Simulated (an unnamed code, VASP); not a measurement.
# The cost of calculations on Cr16Al6As6

The system is an interface cell of composition Cr16Al6As6. A relaxation of the atoms at the r²SCAN+rVV10 level (28 atoms, 10×8×1 k mesh) needed 60 s in the unnamed code, on one NVIDIA H100 GPU and 2 threads of an AMD EPYC 7R13 (Zen 3).

Starting cell: 28 atoms, edges of 4.004, 5.663 and 30.451 Å, angles of 90°. Relaxation of the atoms, computed with the unnamed code. Settings: plane waves to 500 eV with PAW (an earlier set); a 10×8×1 k mesh; no spin polarisation. r²SCAN+rVV10 took 60 s on one NVIDIA H100 GPU and 2 threads of an AMD EPYC 7R13 (Zen 3). Result: no gap.

Another structure of this composition: 28 atoms, edges of 4.050, 5.728 and 30.614 Å, angles of 90°. Single point with forces and stress, run with VASP 6.6.1. Settings: plane waves to 400 eV with PAW (Al, As, Cr_pv); an 8×6×1 k mesh; no spin polarisation; PBE-D3(BJ). Result: no gap, largest force 0.150 eV/Å.

Times are wall-clock times, each measured once on a host shared with other jobs, which makes it rough. Other jobs may have used the GPU too. The times of the unnamed code are those of a development build of December 2026. Results belong to these settings; their convergence is not shown here.
